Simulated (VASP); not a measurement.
LiBC4N4: results and run times by method

The system is a crystal of composition LiBC4N4. A run at the r²SCAN level (10 atoms, 4×4×4 k mesh) needed 5.7 min in VASP, with 1 MPI rank on an AMD EPYC 7R13 (Zen 3). Every run below took under ten minutes.

Cell: 10 atoms, space group P-43m, edges of 5.481 Å, angles of 90°, 16.47 Å³ per atom. Single point with forces, stress and field gradients, run with VASP 6.6.1. Settings: plane waves to 520 eV with PAW (B, C, Li_sv, N); a 4×4×4 k mesh; no spin polarisation. PBE took 44 s with 1 MPI rank on an Intel Xeon 6975P-C (Granite Rapids). Result: gap 6.33 eV, largest force 0.100 eV/Å.

Another cell: 10 atoms, space group P-43m, edges of 5.551 Å, angles of 90°, 17.11 Å³ per atom. Single point with forces and stress, run with VASP 6.6.1. Settings: plane waves to 830 eV with PAW (B, C, Li_sv, N); a 4×4×4 k mesh; no spin polarisation. r²SCAN took 5.7 min with 1 MPI rank on an AMD EPYC 7R13 (Zen 3). Result: gap 6.77 eV, pressure −2.0 GPa, largest force 0.798 eV/Å.

The forces show that the atoms are well away from equilibrium. The time of r²SCAN includes a first step with PBE, which took 78 s.

Each step of the r²SCAN run was launched with:
    mpirun -np 1 vasp_std > vasp.out

Times are wall-clock times, each measured once on a host shared with other jobs, which makes it rough. Gaps are read on the k mesh, which can miss the band edges. The results hold for the settings shown, and need not be converged.
